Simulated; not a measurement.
# How long does CCSD(T) take for C6H9FO?

C6H9FO (SMILES C=CC1COC(F)C1) has 17 atoms, and is taken here as neutral and with spin multiplicity 1. A run at the CCSD(T)/def2-SVP level (157 basis functions) needed 2.5 min, on 2 threads of an Intel Xeon at 2.5 GHz (Skylake/Cascade Lake). Every run below took under five minutes.

Neighbour distances: C–F 1.40 Å, C–O 1.38 to 1.43 Å, C–C 1.33 to 1.55 Å, C–H 1.09 to 1.10 Å. Single points, computed with an electronic-structure code. Each one ran with 2 threads of an Intel Xeon at 2.5 GHz (Skylake/Cascade Lake).

| Method | Basis | Energy (hartree) | Correlation energy (hartree) | Wall time | Notes |
| --- | --- | --- | --- | --- | --- |
| MP2 | def2-TZVPP (374 functions) | −408.35714 | −1.47267 | 48 s | 8 frozen orbitals |
| CCSD(T) | def2-SVP (157 functions) | −407.70013 | −1.28555 | 2.5 min | 8 frozen orbitals |

No ratio is drawn from the two times, since the runs differ in settings.

Another geometry was used too. Neighbour distances: C–F 1.39 Å, C–O 1.37 to 1.42 Å, C–C 1.32 to 1.54 Å, C–H 1.08 to 1.10 Å. Single point, run with an electronic-structure code. Settings: def2-SVP (157 functions); no search from other starts. r²SCAN-D4 took 7.2 s on 2 threads of an Intel Xeon at 2.5 GHz (Skylake/Cascade Lake). Result: energy −408.56448 hartree, HOMO–LUMO gap 6.10 eV.

The CCSD(T)/def2-SVP run was launched with `dft run input.yaml --threads 2 --pin off --max-ram 5220MiB --events-out events.jsonl --progress --plain --runs-dir runs`.

Times are wall-clock times, each measured once on a shared host, where other jobs can slow it. The times of the program are those of a development build of December 2026. Unless noted, its times include a search for a lower state from other starts. Results belong to these settings; their convergence is not shown here.
